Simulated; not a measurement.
# C2Cl2O at 11 levels of theory: results, times and hardware

C2Cl2O has 5 atoms, and is taken here as neutral and with spin multiplicity 1. A run at the CCSD(T)/def2-TZVPP level (177 basis functions) finished in 8.5 s, on 2 threads of an AMD EPYC 9R45 (Zen 5). Every run below took under ten seconds.

Neighbour distances: C–Cl 1.71 Å, C–O 1.16 Å, C–C 1.31 Å. Single points, run with an electronic-structure code. Hardware for each run: 2 threads of an AMD EPYC 9R45 (Zen 5).

| Method | Basis | Energy (hartree) | Correlation energy (hartree) | HOMO–LUMO gap (eV) | Dipole (D) | Wall time | Notes |
| --- | --- | --- | --- | --- | --- | --- | --- |
| LDA | def2-TZVPP (177 functions) | −1067.68350 | – | 2.07 | – | 0.45 s |  |
| revPBE-D4 | def2-TZVPP (177 functions) | −1071.67874 | – | 2.21 | – | 0.75 s |  |
| B97M-V | def2-TZVPP (177 functions) | −1071.60524 | – | 2.83 | – | 2.5 s |  |
| r²SCAN-D4 | def2-TZVPP (177 functions) | −1071.72672 | – | 2.56 | 0.22 | 1.7 s | also forces |
| HSE06-D4 | def2-TZVPP (177 functions) | −1071.37514 | – | 3.69 | – | 1.2 s |  |
| PBE0-D4 | def2-TZVPP (177 functions) | −1071.39765 | – | 4.48 | – | 1.1 s |  |
| r²SCAN0-D4 | def2-TZVPP (177 functions) | −1071.69120 | – | 4.72 | – | 1.8 s |  |
| PBE-QIDH | def2-TZVPP (177 functions) | −1071.19507 | – | – | – | 1.9 s | 13 frozen orbitals |
| MP2 | def2-QZVPP (311 functions) | −1070.62507 | −0.97798 | – | – | 5.0 s | 13 frozen orbitals |
| RPA@PBE | def2-TZVPP (177 functions) | −1070.96186 | −1.40808 | – | – | 1.6 s | 13 frozen orbitals |
| CCSD(T) | def2-TZVPP (177 functions) | −1070.58917 | −0.97408 | – | – | 8.5 s | 13 frozen orbitals |

At the same numerical settings on the same kind of machine, PBE-QIDH/def2-TZVPP took about 0.78 times as long as B97M-V/def2-TZVPP, RPA@PBE/def2-TZVPP about 0.64 times and CCSD(T)/def2-TZVPP about 3.4 times. A ratio under one can come from fewer iterations or a quieter host. No ratio to B97M-V/def2-TZVPP is drawn for MP2/def2-QZVPP, since the runs differ in settings.

The CCSD(T)/def2-TZVPP run was launched with `dft run in.yaml --threads 2 --pin off --events-out ev --progress --plain --max-ram 4352MiB`.

Each time is the wall time of a single run on a host shared with other jobs, which makes it rough. The times of the program are those of a development build of December 2026. Unless noted, its times include a search for a lower state from other starts. The results hold for the settings shown, and need not be converged.
